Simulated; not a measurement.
# How long does r²SCAN take for Te2S3?

The system is a crystal of composition Te2S3. A relaxation of cell and atoms at the r²SCAN level (5 atoms, 6×6×6 k mesh) took 3.8 min, on 1 thread of an Arm Neoverse N1. Every run below took under five minutes.

Starting cell: 5 atoms, space group R-3m, edges of 9.611 Å, angles of 24.2°, 26.15 Å³ per atom. Relaxations of cell and atoms, run with an electronic-structure code. Settings: a 6×6×6 k mesh; no spin polarisation.

| Method | Basis | Relaxed volume (Å³/atom) | Gap (eV) | Wall time | Hardware |
| --- | --- | --- | --- | --- | --- |
| PBE | PAW, 420 eV | 27.88 | none | 81 s | 1 thread, Arm Neoverse V2 |
| r²SCAN | PAW, 500 eV | 24.94 | none | 3.8 min | 1 thread, Arm Neoverse N1 |

No ratio is drawn from the two times, since the runs differ in hardware and settings.

The r²SCAN run was launched with `dft run input.yaml --threads 1 --pin off --max-ram 2560MiB --backend cpu --events-out ev --progress --plain --runs-dir out`.

Each time is the wall time of a single run on a host shared with other jobs, which makes it rough. The times of the program are those of a development build of December 2026. The results hold for the settings shown, and need not be converged.
